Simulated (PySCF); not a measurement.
# What CAM-B3LYP and PBE0 cost for C4H10Al2O2

C4H10Al2O2 has 18 atoms, and is taken here as neutral and with spin multiplicity 1. An NMR calculation at the PBE0/pcSseg-1 level (200 basis functions) needed 37 s in PySCF, on 1 thread of an Arm Neoverse V2. Every run below took under five minutes.

Neighbour distances include: Al–Al 2.84 Å, Al–O 1.85 to 1.87 Å, Al–C 1.92 Å, C–O 1.41 Å. TDDFT calculation with polarisability, computed with PySCF 2.14.0 (with in-house routines). Settings: def2-SVPD (254 functions); density fitting; continuum solvent, chloroform. CAM-B3LYP (6 singlets) took 78 s on 1 thread of an Arm Neoverse V2. Result: lowest singlet excitation 5.81 eV, HOMO–LUMO gap 9.66 eV.

The geometry is the same as above. NMR calculation, run with PySCF 2.14.0 (with in-house routines). Settings: pcSseg-1 (200 functions); density fitting; continuum solvent, tetrahydrofuran. PBE0 took 37 s on 1 thread of an Arm Neoverse V2. Result: mean C shielding 108.6 ppm, mean H shielding 27.62 ppm, HOMO–LUMO gap 7.44 eV.

Each time is the wall time of a single run on a shared host, where other jobs can slow it. Results belong to these settings; their convergence is not shown here.
